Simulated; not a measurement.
# BH3SeO2 at 11 levels of theory: results, times and hardware

BH3SeO2 has 7 atoms, and is taken here as neutral and with spin multiplicity 1. A run at the CCSD(T)/def2-TZVPP level (183 basis functions) finished in 22 s, on 8 threads of a virtual AMD Turin. Every run below took under a minute.

Neighbour distances: B–Se 1.97 Å, B–O 1.35 to 1.36 Å, Se–H 1.47 Å, O–H 0.96 Å. The geometry need not be a minimum. Single points, computed with an electronic-structure code. Hardware for each run: 8 threads of a virtual AMD Turin.

| Method | Basis | Energy (hartree) | Correlation energy (hartree) | HOMO–LUMO gap (eV) | Wall time | Notes |
| --- | --- | --- | --- | --- | --- | --- |
| BLYP-D4 | def2-TZVPP (183 functions) | −2578.87756 | – | – | 1.4 s |  |
| PBE-D4 | def2-TZVPP (183 functions) | −2578.31180 | – | – | 1.4 s |  |
| B97M-V | def2-TZVPP (183 functions) | −2578.39539 | – | – | 3.0 s |  |
| r²SCAN-D4 | def2-TZVPP (183 functions) | −2578.77013 | – | – | 2.0 s |  |
| B3LYP-D4 | def2-TZVPP (183 functions) | −2578.91762 | – | – | 1.7 s |  |
| PBE0-D4 | def2-TZVPP (183 functions) | −2578.39365 | – | 7.11 | 1.7 s |  |
| ωB97M-V | def2-TZVPP (183 functions) | −2578.67896 | – | – | 3.2 s |  |
| PBE-QIDH | def2-TZVPP (183 functions) | −2578.05094 | – | – | 3.3 s | 12 frozen orbitals |
| MP2 | def2-QZVPP (350 functions) | −2577.47391 | −1.19949 | – | 7.0 s | 12 frozen orbitals |
| RPA@PBE | def2-TZVPP (183 functions) | −2577.46831 | −1.30053 | – | 3.0 s | 12 frozen orbitals |
| CCSD(T) | def2-TZVPP (183 functions) | −2577.11485 | −0.89607 | – | 22 s | 12 frozen orbitals |

On like hardware and at like settings, PBE-QIDH/def2-TZVPP took about 2.4 times as long as PBE-D4/def2-TZVPP, RPA@PBE/def2-TZVPP about 2.2 times and CCSD(T)/def2-TZVPP about 16 times. No ratio to PBE-D4/def2-TZVPP is drawn for MP2/def2-QZVPP, since the runs differ in settings.

The CCSD(T)/def2-TZVPP run was launched with `dft run in.yaml --threads 8 --pin off --events-out ev --progress --plain --max-ram 19148MiB`.

Times are wall-clock times, each measured once on a shared host, where other jobs can slow it. The times of the program are those of a development build of December 2026. Unless noted, its times include a search for a lower state from other starts. The results hold for the settings shown, and need not be converged.
